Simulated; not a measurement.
How long does PBE0 take for C5H8Cl2PTi?

C5H8Cl2PTi has 17 atoms, and is taken here with a charge of −1 and with spin multiplicity 1. A run at the PBE0-D4/def2-TZVP level (359 basis functions) took 22 s, on 4 threads of an Arm Neoverse V1.

Neighbour distances include: Ti–Cl 2.27 to 2.28 Å, Ti–P 2.52 Å, Ti–C 2.28 to 2.40 Å, C–C 1.42 to 1.43 Å. Single points, computed with an electronic-structure code. Settings: def2-TZVP (359 functions); no search from other starts. Each one ran with 4 threads of an Arm Neoverse V1.

Method      Energy (hartree)  HOMO–LUMO gap (eV)  Wall time  Notes
PBE-D4      −2305.86613       0.21                11 s       started from an earlier run
PBE0-D4     −2306.00336       2.49                22 s
r²SCAN0-D4  −2306.57362       2.73                34 s       started from an earlier run

No ratio to PBE-D4 is drawn for PBE0-D4 or r²SCAN0-D4, because of different settings or a start from an earlier run. The highest filled level lies above zero in at least one run, where the extra charge is then held only by the finite basis.

The PBE0-D4 run was launched with:
    dft run in.yaml --threads 4 --pin off --events-out ev --progress --plain --max-ram 6963MiB

Times are wall-clock times, each measured once on a shared host, where other jobs can slow it. The program was a development build of December 2026, and later builds may differ in speed. Results belong to these settings; their convergence is not shown here.
